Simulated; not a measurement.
# What r²SCAN and CCSD(T) cost for C6H6N2Si

C6H6N2Si (SMILES C#Cc1cc([SiH3])ncn1) has 15 atoms, and is taken here as neutral and with spin multiplicity 1. A run at the CCSD(T)/def2-SVP level (160 basis functions) took 98 s, on 2 threads of an Arm Neoverse V1. Every run below took under five minutes.

Neighbour distances include: Si–C 1.90 Å, C–N 1.33 to 1.34 Å, C–C 1.21 to 1.43 Å, Si–H 1.49 Å. Single points, computed with an electronic-structure code. Hardware for each run: 2 threads of an Arm Neoverse V1.

| Method | Basis | Energy (hartree) | Correlation energy (hartree) | Wall time | Notes |
| --- | --- | --- | --- | --- | --- |
| MP2 | def2-TZVPP (374 functions) | −630.01444 | −1.42726 | 30 s | 13 frozen orbitals |
| CCSD(T) | def2-SVP (160 functions) | −629.38129 | −1.27640 | 98 s | 13 frozen orbitals |

No cost ratio is given, since the runs differ in settings.

Another geometry was used too. Neighbour distances include: Si–C 1.90 Å, C–N 1.32 to 1.34 Å, C–C 1.20 to 1.42 Å, Si–H 1.46 to 1.47 Å. Single point, computed with an electronic-structure code. Settings: def2-SVP (160 functions); no search from other starts. r²SCAN-D4 took 3.9 s on 2 threads of an Arm Neoverse V1. Result: energy −630.58755 hartree, HOMO–LUMO gap 3.32 eV.

The CCSD(T)/def2-SVP run was launched with `dft run input.yaml --threads 2 --pin off --max-ram 5220MiB --events-out events.jsonl --progress --plain --runs-dir runs`.

Times are wall-clock times, each measured once on a host shared with other jobs, which makes it rough. The program was a development build of December 2026, and later builds may differ in speed. Unless noted, its times include a search for a lower state from other starts. Results belong to these settings; their convergence is not shown here.
